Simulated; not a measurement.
# What PBE and RPA@PBE cost for C4H16Br2N4Ni

C4H16Br2N4Ni has 27 atoms, and is taken here as neutral and with spin multiplicity 3, which need not be its ground state. A run at the RPA@PBE/def2-TZVP level (485 basis functions) finished in 8.0 s, on one NVIDIA H100 GPU and 2 threads of an AMD EPYC 7R13 (Zen 3), building on an earlier run. Every run below took under ten seconds.

Neighbour distances include: Ni–Br 2.56 Å, Ni–N 2.11 Å, C–N 1.47 Å, C–C 1.52 Å. Single points, run with an electronic-structure code. Settings: def2-TZVP (485 functions); unrestricted; no search from other starts; started from an earlier run. Each run used one NVIDIA H100 GPU and 2 threads of an AMD EPYC 7R13 (Zen 3).

| Method | Energy (hartree) | Correlation energy (hartree) | Wall time | Notes |
| --- | --- | --- | --- | --- |
| PBE-D4 | −7036.59080 | – | 5.5 s | density fitting; also forces |
| r²SCAN-D4 | −7037.82702 | – | 7.5 s | density fitting |
| B3LYP-D4 | −7038.22103 | – | 8.5 s | density fitting |
| PBE0-D4 | −7036.81489 | – | 6.0 s | density fitting |
| MP2 | −7033.29103 | −2.65497 | 6.0 s | 31 frozen orbitals |
| RPA@PBE | −7034.52571 | −4.14143 | 8.0 s | 31 frozen orbitals |

No ratio to PBE-D4 is drawn for the higher levels, since the runs differ in settings.

The RPA@PBE run was launched with `dft run in.yaml --threads 2 --pin off --events-out ev --progress --plain --max-ram 22528MiB --backend cuda --devices 0, --max-vram 18GiB`.

Each time is the wall time of a single run on a shared host, where other jobs can slow it. Other jobs may have used the GPU too. The program was a development build of December 2026, and later builds may differ in speed. The results hold for the settings shown, and need not be converged.
